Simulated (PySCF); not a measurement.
GeNH3Cl4 at 9 levels of theory: results, times and hardware

GeNH3Cl4 has 9 atoms, and is taken here as neutral and with spin multiplicity 1. A run at the CCSD(T)/def2-SVP level (133 basis functions) finished in 2.7 min in PySCF, on 2 threads of an Intel Xeon Platinum 8259CL (Cascade Lake). Every run below took under five minutes.

Neighbour distances: Ge–Cl 2.16 to 2.18 Å, Ge–N 2.22 Å, N–H 1.01 Å. Single points, computed with PySCF 2.14.0. Settings: density fitting. Each run used 2 threads of an Intel Xeon Platinum 8259CL (Cascade Lake).

Method     Basis                       Energy (hartree)  Correlation energy (hartree)  HOMO–LUMO gap (eV)  Dipole (D)  Wall time  Notes
PBE-D4     def2-TZVPP (289 functions)  −3973.50712       –                             4.11                5.64        36 s
SVWN5      def2-TZVPP (289 functions)  −3965.11270       –                             3.96                5.67        27 s
r²SCAN-D4  def2-TZVPP (289 functions)  −3974.47684       –                             4.66                5.81        53 s
B3LYP-D4   def2-TZVPP (289 functions)  −3974.74733       –                             5.86                5.73        26 s
PBE0-D4    def2-TZVPP (289 functions)  −3973.71157       –                             6.47                5.78        26 s
ωB97M-V    def2-TZVPP (289 functions)  −3974.40551       –                             10.78               5.76        2.2 min
PBE-QIDH   def2-TZVPP (289 functions)  −3973.03967       –                             –                   –           29 s       30 frozen orbitals
MP2        def2-TZVPP (289 functions)  −3971.06137       −1.24187                      –                   –           9.9 s      30 frozen orbitals
CCSD(T)    def2-SVP (133 functions)    −3969.87092       −1.01756                      –                   –           2.7 min    30 frozen orbitals

With matching settings and hardware, ωB97M-V/def2-TZVPP took about 3.7 times as long as PBE-D4/def2-TZVPP, PBE-QIDH/def2-TZVPP about 0.82 times and MP2/def2-TZVPP about 0.28 times. A ratio under one can come from fewer iterations or a quieter host. No ratio to PBE-D4/def2-TZVPP is drawn for CCSD(T)/def2-SVP, since the runs differ in settings.

The CCSD(T)/def2-SVP run was launched with:
    python input.py

Each time is the wall time of a single run on a shared host, where other jobs can slow it. Results belong to these settings; their convergence is not shown here.
